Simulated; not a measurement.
# GeH2Cl2: results and run times by method

GeH2Cl2 has 5 atoms, and is taken here with a charge of +1 and with spin multiplicity 2. A run at the CCSD(T)/def2-TZVPP level (160 basis functions) finished in 50 s, on 4 threads of an Intel Xeon at 2.8 GHz, building on an earlier run. Every run below took under a minute.

Neighbour distances: Ge–Cl 2.14 Å, Ge–H 1.53 Å. Single points, run with an electronic-structure code. Settings: unrestricted; no search from other starts; started from an earlier run. Each one ran with 4 threads of an Intel Xeon at 2.8 GHz.

| Method | Basis | Energy (hartree) | Correlation energy (hartree) | Wall time | Notes |
| --- | --- | --- | --- | --- | --- |
| PBE-D4 | def2-TZVP (134 functions) | −2997.63062 | – | 1.3 s |  |
| r²SCAN-D4 | def2-TZVP (134 functions) | −2998.24466 | – | 2.9 s |  |
| PBE0-D4 | def2-TZVP (134 functions) | −2997.74282 | – | 3.7 s |  |
| CCSD(T) | def2-TZVPP (160 functions) | −2995.91364 | −0.66708 | 50 s | 19 frozen orbitals |

No ratio to PBE-D4/def2-TZVP is drawn for r²SCAN-D4/def2-TZVP, PBE0-D4/def2-TZVP or CCSD(T)/def2-TZVPP, because of different settings or a start from an earlier run. The T1 diagnostic reaches 0.046, so coupled cluster is less dependable here than usual.

Another geometry was used too. Neighbour distances: Ge–Cl 2.08 to 2.47 Å, Ge–H 1.52 Å. Single points, computed with an electronic-structure code. Settings: def2-TZVP (134 functions); unrestricted. Each one ran with 1 thread of an Arm Neoverse V1.

| Method | Energy (hartree) | Correlation energy (hartree) | Wall time | Notes |
| --- | --- | --- | --- | --- |
| PBE | −2997.61406 | – | 25 s |  |
| HF | −2995.27020 | – | 26 s |  |
| MP2 | −2995.84283 | −0.57263 | 42 s | 19 frozen orbitals |

No ratio to PBE is drawn for MP2, because of searches for a lower state.

The CCSD(T)/def2-TZVPP run was launched with `dft run in.yaml --threads 4 --pin off --events-out ev --progress --plain --max-ram 3916MiB`.

Each time is the wall time of a single run on a shared host, where other jobs can slow it. The times of the program are those of a development build of December 2026. Unless noted, its times include a search for a lower state from other starts. The results hold for the settings shown, and need not be converged.
